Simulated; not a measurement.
# LiAg2Ga: results and run times by method

The system is a crystal of composition LiAg2Ga. A relaxation of cell and atoms at the r²SCAN level (4 atoms, 12×12×12 k mesh) needed 98 s, on 1 thread of an AMD EPYC 7R43 (Zen 3). Every run below took under five minutes.

Starting cell: 4 atoms, space group Fm-3m, edges of 4.512 Å, angles of 60°, 16.24 Å³ per atom. Relaxations of cell and atoms, run with an electronic-structure code. Settings: a 12×12×12 k mesh; no spin polarisation.

| Method | Basis | Relaxed volume (Å³/atom) | Gap (eV) | Wall time | Hardware |
| --- | --- | --- | --- | --- | --- |
| PBE | PAW, 420 eV | 16.14 | none | 50 s | 1 thread, Arm Neoverse N1 |
| r²SCAN | PAW, 500 eV | 15.63 | none | 98 s | 1 thread, AMD EPYC 7R43 (Zen 3) |

No ratio is drawn from the two times, since the runs differ in hardware and settings.

The r²SCAN run was launched with `dft run input.yaml --threads 1 --pin off --max-ram 2560MiB --backend cpu --events-out ev --progress --plain --runs-dir out`.

Each time is the wall time of a single run on a shared host, where other jobs can slow it. The program was a development build of December 2026, and later builds may differ in speed. The results hold for the settings shown, and need not be converged.
